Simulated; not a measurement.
C4H5FO4 at 2 levels of theory: results, times and hardware

C4H5FO4 (SMILES O=COC1OCC(F)O1) has 14 atoms, and is taken here as neutral and with spin multiplicity 1. A run at the r²SCAN-D4/def2-SVP level (151 basis functions) needed 2.3 s, on 4 threads of an Arm Neoverse V1. Every run below took under ten seconds.

Neighbour distances: C–F 1.37 Å, C–O 1.19 to 1.42 Å, C–C 1.54 Å, C–H 1.09 to 1.10 Å. Single points, run with an electronic-structure code. Hardware for each run: 4 threads of an Arm Neoverse V1.

Method     Basis                     Energy (hartree)  Wall time  Notes
r²SCAN-D4  def2-SVP (151 functions)  −555.47081        2.3 s      no search from other starts
HF         STO-3G (50 functions)     −545.95380        0.24 s

No ratio is drawn from the two times, since the runs differ in settings.

The r²SCAN-D4/def2-SVP run was launched with:
    dft run input.yaml --threads 4 --pin off --max-ram 7830MiB --events-out events.jsonl --progress --plain --runs-dir runs

Each time is the wall time of a single run on a host shared with other jobs, which makes it rough. The times of the program are those of a development build of December 2026. Unless noted, its times include a search for a lower state from other starts. Results belong to these settings; their convergence is not shown here.
